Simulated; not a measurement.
# Timings for Hf5Si: PBE, PBE0 and more

Hf5Si has 6 atoms, and is taken here with a charge of +1 and with spin multiplicity 2. A run at the PBE0-D4/def2-TZVP level (237 basis functions) finished in 47 s, on 4 threads of an Intel Xeon at 2.8 GHz, building on an earlier run.

Neighbour distances: Hf–Hf 2.78 to 2.91 Å, Hf–Si 2.59 to 2.67 Å. Single points, run with an electronic-structure code. Settings: def2-TZVP (237 functions); unrestricted; no search from other starts; core potential; started from an earlier run. Each run used 4 threads of an Intel Xeon at 2.8 GHz.
- BLYP-D4: 36 s; energy −529.08837 hartree
- PBE-D4 (also forces): 34 s; energy −529.19006 hartree
- r²SCAN-D4: 61 s; energy −529.25124 hartree
- PBE0-D4: 47 s; energy −528.98484 hartree

No ratio to PBE-D4 is drawn for r²SCAN-D4 or PBE0-D4, since the runs differ in settings. ⟨S²⟩ of the unrestricted determinant reaches 2.42, against 0.75 for a pure spin state.

The PBE0-D4 run was launched with `dft run in.yaml --threads 4 --pin off --events-out ev --progress --plain --max-ram 4787MiB`.

Times are wall-clock times, each measured once on a host shared with other jobs, which makes it rough. The program was a development build of December 2026, and later builds may differ in speed. Results belong to these settings; their convergence is not shown here.
